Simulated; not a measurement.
Timings for C3H8BO2P: r²SCAN, CCSD(T) and more

C3H8BO2P (SMILES PB1OCCCO1) has 15 atoms, and is taken here as neutral and with spin multiplicity 1. A run at the CCSD(T)/def2-SVP level (142 basis functions) took 28 s, on 4 threads of an Arm Neoverse V1. Every run below took under a minute.

Neighbour distances include: B–P 1.94 Å, C–O 1.43 Å, B–O 1.37 Å, C–C 1.53 Å. Single points, run with an electronic-structure code. Each one ran with 4 threads of an Arm Neoverse V1.

Method   Basis                       Energy (hartree)  Correlation energy (hartree)  HOMO–LUMO gap (eV)  Dipole (D)  Wall time  Notes
PBE0     def2-SVPD (214 functions)   −635.10993        –                             7.31                3.78        6.0 s      also forces
MP2      def2-TZVPP (340 functions)  −634.85178        −1.22070                      –                   –           9.9 s      11 frozen orbitals
CCSD(T)  def2-SVP (142 functions)    −634.25567        −1.07793                      –                   –           28 s       11 frozen orbitals

No ratio to PBE0/def2-SVPD is drawn for MP2/def2-TZVPP or CCSD(T)/def2-SVP, since the runs differ in settings.

Another geometry was used too. Neighbour distances include: B–P 1.91 Å, C–O 1.42 Å, B–O 1.35 Å, C–C 1.53 Å. Single point, run with an electronic-structure code. Settings: def2-SVP (142 functions); no search from other starts. r²SCAN-D4 took 2.0 s on 4 threads of an Arm Neoverse V1. Result: energy −635.36142 hartree.

The CCSD(T)/def2-SVP run was launched with:
    dft run input.yaml --threads 4 --pin off --max-ram 7830MiB --events-out events.jsonl --progress --plain --runs-dir runs

Times are wall-clock times, each measured once on a shared host, where other jobs can slow it. The times of the program are those of a development build of December 2026. Unless noted, its times include a search for a lower state from other starts. Results belong to these settings; their convergence is not shown here.
